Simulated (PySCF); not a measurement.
# What ωB97X and PBE0 cost for C5H5BF

C5H5BF (SMILES CC#CC#C[BH2-]F) has 12 atoms, and is taken here with a charge of −1 and with spin multiplicity 1. An NMR calculation at the PBE0/pcSseg-1 level (144 basis functions) needed 10 s in PySCF, on 1 thread of an Arm Neoverse V1. Every run below took under a minute.

Neighbour distances include: B–F 1.45 Å, C–C 1.22 to 1.45 Å, B–C 1.59 Å, C–H 1.10 Å. NMR calculation, run with PySCF 2.14.0 (with in-house routines). Settings: pcSseg-1 (144 functions); density fitting. PBE0 took 10 s on 1 thread of an Arm Neoverse V1. Result: mean C shielding 114.4 ppm, mean H shielding 28.84 ppm, HOMO–LUMO gap 5.60 eV.

The geometry is the same as above. Single point, run with PySCF 2.14.0 (with in-house routines). Settings: ma-def2-SVP (151 functions); density fitting. ωB97X-D3(BJ) took 5.9 s on 1 thread of an Arm Neoverse V1. Result: energy −318.10992 hartree, HOMO–LUMO gap 7.83 eV.

Times are wall-clock times, each measured once on a shared host, where other jobs can slow it. Results belong to these settings; their convergence is not shown here.
